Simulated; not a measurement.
# MgZr2N2: results and run times by method

The system is a crystal of composition MgZr2N2. A run at the r²SCAN level (5 atoms, 12×12×4 k mesh) took 32 s, on 1 thread of an Arm Neoverse V1.

Cell: 5 atoms, space group P3m1, edges of 3.226, 3.226 and 7.842 Å, angles of 90°, 90° and 120°, 14.13 Å³ per atom. Single points with forces and stress, run with an electronic-structure code. Settings: a 12×12×4 k mesh; no spin polarisation. Each run used 1 thread of an Arm Neoverse V1.

| Method | Basis | Gap (eV) | Pressure (GPa) | Largest force (eV/Å) | Wall time | Notes |
| --- | --- | --- | --- | --- | --- | --- |
| PBE | PAW, 420 eV | none | 0.0 | 0.005 | 91 s | also bands on a path, DOS, Bader charges, populations and fields on a grid |
| r²SCAN | PAW, 500 eV | none | −1.3 | 0.265 | 32 s |  |

No cost ratio is given, since the runs differ in settings.

The r²SCAN run was launched with `dft run input.yaml --threads 1 --pin off --max-ram 2560MiB --backend cpu --events-out ev --progress --plain --runs-dir out`.

Each time is the wall time of a single run on a shared host, where other jobs can slow it. The times of the program are those of a development build of December 2026. The results hold for the settings shown, and need not be converged.
